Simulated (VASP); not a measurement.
# BSe2 at 2 levels of theory: results, times and hardware

The system is a periodic cell of composition BSe2. A run at the r²SCAN level (24 atoms, 5×3×4 k mesh) finished in 52 min in VASP, with 1 MPI rank on an Intel Xeon (Emerald Rapids).

Cell: 24 atoms, space group P2_1/c, edges of 7.422, 11.257 and 8.416 Å, angles of 90°, 117.8° and 90°, 25.91 Å³ per atom. Single points with forces, stress and field gradients, computed with VASP 6.6.1. Settings: plane waves to 520 eV with PAW (B, Se); a 5×3×4 k mesh; no spin polarisation. Each run used 1 MPI rank on an Intel Xeon (Emerald Rapids).

| Method | Gap (eV) | Pressure (GPa) | Largest force (eV/Å) | Wall time |
| --- | --- | --- | --- | --- |
| PBE | 1.76 | 1.4 | 0.261 | 19 min |
| r²SCAN | 2.03 | 0.0 | 0.022 | 52 min |

With matching settings and hardware, r²SCAN took about 2.7 times as long as PBE. The gap is 0.27 eV wider with r²SCAN than with PBE. The time of r²SCAN includes a first step with PBE, which took 13 min.

Each step of the r²SCAN run was launched with `mpirun -np 1 vasp_std > vasp.out`.

Each time is the wall time of a single run on a host shared with other jobs, which makes it rough. Gaps are read on the k mesh, which can miss the band edges. Results belong to these settings; their convergence is not shown here.
